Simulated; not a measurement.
# How long does PBE0 take for HfSiH6O4?

HfSiH6O4 has 12 atoms, and is taken here as neutral and with spin multiplicity 1. A geometry optimisation at the PBE0/def2-SVP level (136 basis functions) finished in 49 s, on 4 threads of an Arm Neoverse V2. Every run below took under a minute.

Neighbour distances at the start include: Hf–Si 3.33 Å, Hf–O 2.07 Å, Si–O 1.68 Å, Si–H 1.46 Å. Geometry optimisation, run with an electronic-structure code. Settings: def2-SVP (136 functions); core potential. PBE0 took 49 s on 4 threads of an Arm Neoverse V2. Result: energy −641.52792 hartree, dipole 2.18 D.

Neighbour distances at the start include: Hf–Si 3.33 Å, Hf–O 2.07 Å, Si–O 1.68 Å, Si–H 1.46 Å. Geometry optimisation, computed with an electronic-structure code. Settings: def2-SVP (136 functions); core potential. PBE-D4 took 37 s on 4 threads of an Arm Neoverse V1. Result: energy −641.54325 hartree, dipole 2.31 D.

The PBE0 run was launched with `dft run input.yaml --threads 4 --pin off --max-ram 5120MiB --backend cpu --events-out ev --progress --plain --runs-dir out`.

Times are wall-clock times, each measured once on a host shared with other jobs, which makes it rough. The times of the program are those of a development build of December 2026. Unless noted, its times include a search for a lower state from other starts. The results hold for the settings shown, and need not be converged.
